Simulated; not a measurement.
# The cost of calculations on CH7N2Sc

CH7N2Sc has 11 atoms, and is taken here as neutral and with spin multiplicity 3, which need not be its ground state. A run at the CCSD(T)/def2-SVP level (108 basis functions) needed 60 s, on 2 threads of an Arm Neoverse V1.

Neighbour distances: Sc–N 1.97 to 2.04 Å, Sc–C 2.40 Å, N–H 1.02 Å, C–H 1.09 to 1.10 Å. Single points, computed with an electronic-structure code. Settings: unrestricted. Each one ran with 2 threads of an Arm Neoverse V1.
- MP2 (def2-TZVPP, 255 functions; 8 frozen orbitals): 21 s; energy −911.54165 hartree, correlation energy −0.89422 hartree
- CCSD(T) (def2-SVP, 108 functions; 8 frozen orbitals): 60 s; energy −911.13335 hartree, correlation energy −0.77328 hartree

No ratio is drawn from the two times, since the runs differ in settings.

Another geometry was used too. Neighbour distances: Sc–N 1.97 Å, Sc–C 2.21 Å, N–H 1.02 Å, C–H 1.11 Å. Single point, run with an electronic-structure code. Settings: def2-TZVPD (222 functions); unrestricted. PBE0 took 73 s on 2 threads of an Arm Neoverse V1. Result: energy −912.14688 hartree.

The CCSD(T)/def2-SVP run was launched with `dft run input.yaml --threads 2 --pin off --max-ram 5220MiB --events-out events.jsonl --progress --plain --runs-dir runs`.

Each time is the wall time of a single run on a host shared with other jobs, which makes it rough. The program was a development build of December 2026, and later builds may differ in speed. Unless noted, its times include a search for a lower state from other starts. Results belong to these settings; their convergence is not shown here.
